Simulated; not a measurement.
# Timings for CHS2: PBE, CCSD(T) and more

CHS2 has 4 atoms, and is taken here as neutral and with spin multiplicity 2. A run at the CCSD(T)/def2-TZVPP level (129 basis functions) needed 29 s, on 2 threads of an Arm Neoverse V1. Every run below took under a minute.

Neighbour distances: C–S 1.57 to 1.67 Å, S–H 1.35 Å. Single points, run with an electronic-structure code. Settings: def2-TZVPP (129 functions); unrestricted. Each run used 2 threads of an Arm Neoverse V1.
- PBE-D4: 1.6 s; energy −834.68587 hartree
- r²SCAN-D4: 5.5 s; energy −834.99318 hartree
- B3LYP-D4: 2.7 s; energy −835.10670 hartree
- PBE0-D4: 2.8 s; energy −834.74315 hartree
- ωB97M-V: 9.5 s; energy −835.00446 hartree
- CCSD(T) (11 frozen orbitals): 29 s; energy −834.02949 hartree, correlation energy −0.54162 hartree

No ratio to PBE-D4 is drawn for the higher levels, because of different settings or searches for a lower state.

The CCSD(T) run was launched with `dft run in.yaml --threads 2 --pin off --events-out ev --progress --plain --max-ram 4352MiB`.

Times are wall-clock times, each measured once on a shared host, where other jobs can slow it. The program was a development build of December 2026, and later builds may differ in speed. Unless noted, its times include a search for a lower state from other starts. The results hold for the settings shown, and need not be converged.
